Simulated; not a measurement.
# CClLiO at 2 levels of theory: results, times and hardware

CClLiO has 4 atoms, and is taken here as neutral and with spin multiplicity 1. A run at the r²SCAN-D4/def2-SVP level (55 basis functions) took 2.4 s, on 1 thread of an AMD EPYC (Zen 3). Every run below took under ten seconds.

Neighbour distances include: C–Cl 2.12 Å, Li–Cl 2.12 Å, C–O 1.17 Å, Li–O 1.77 Å. Single points, run with an electronic-structure code. Each one ran with 1 thread of an AMD EPYC (Zen 3).
- r²SCAN-D4 (def2-SVP, 55 functions; no search from other starts): 2.4 s; energy −580.75482 hartree
- HF (STO-3G, 24 functions): 0.35 s; energy −573.21332 hartree

No ratio is drawn from the two times, since the runs differ in settings.

The r²SCAN-D4/def2-SVP run was launched with `dft run input.yaml --threads 1 --pin off --max-ram 2610MiB --events-out events.jsonl --progress --plain --runs-dir runs`.

Each time is the wall time of a single run on a shared host, where other jobs can slow it. The program was a development build of December 2026, and later builds may differ in speed. Unless noted, its times include a search for a lower state from other starts. The results hold for the settings shown, and need not be converged.
